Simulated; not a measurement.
# C3H5F2 at 11 levels of theory: results, times and hardware

C3H5F2 (SMILES [CH2]C(F)CF) has 10 atoms, and is taken here as neutral and with spin multiplicity 2. A run at the CCSD(T)/def2-TZVPP level (225 basis functions) took 18 min, on 4 threads of an Arm Neoverse V2.

Neighbour distances: C–F 1.38 to 1.39 Å, C–C 1.47 to 1.52 Å, C–H 1.08 to 1.10 Å. Single points, computed with an electronic-structure code. Settings: unrestricted. Each run used 4 threads of an Arm Neoverse V2.

| Method | Basis | Energy (hartree) | Correlation energy (hartree) | Dipole (D) | Wall time | Notes |
| --- | --- | --- | --- | --- | --- | --- |
| BLYP-D4 | def2-TZVPP (225 functions) | −317.00856 | – | – | 2.5 s |  |
| revPBE-D4 | def2-TZVPP (225 functions) | −316.98694 | – | – | 2.5 s |  |
| B97M-V | def2-TZVPP (225 functions) | −317.00040 | – | – | 12 s |  |
| r²SCAN-D4 | def2-TZVPP (225 functions) | −316.92243 | – | 0.28 | 6.0 s | also forces |
| BHLYP-D4 | def2-TZVPP (225 functions) | −316.93459 | – | – | 4.2 s |  |
| HSE06-D4 | def2-TZVPP (225 functions) | −316.72785 | – | – | 3.9 s |  |
| PBE0-D4 | def2-TZVPP (225 functions) | −316.74336 | – | – | 3.6 s |  |
| B2PLYP | def2-TZVPP (225 functions) | −316.85527 | – | – | 6.0 s | 5 frozen orbitals |
| MP2 | def2-QZVPP (435 functions) | −316.53804 | −1.05388 | – | 23 s | 5 frozen orbitals |
| RPA@PBE | def2-TZVPP (225 functions) | −316.96615 | −1.55308 | – | 5.5 s | 5 frozen orbitals |
| CCSD(T) | def2-TZVPP (225 functions) | −316.51234 | −1.04207 | – | 18 min | 5 frozen orbitals |

No ratio to BLYP-D4/def2-TZVPP is drawn for the higher levels, because of different settings or searches for a lower state.

The CCSD(T)/def2-TZVPP run was launched with `dft run in.yaml --threads 4 --pin off --events-out ev --progress --plain --max-ram 10444MiB`.

Times are wall-clock times, each measured once on a shared host, where other jobs can slow it. The program was a development build of December 2026, and later builds may differ in speed. Unless noted, its times include a search for a lower state from other starts. Results belong to these settings; their convergence is not shown here.
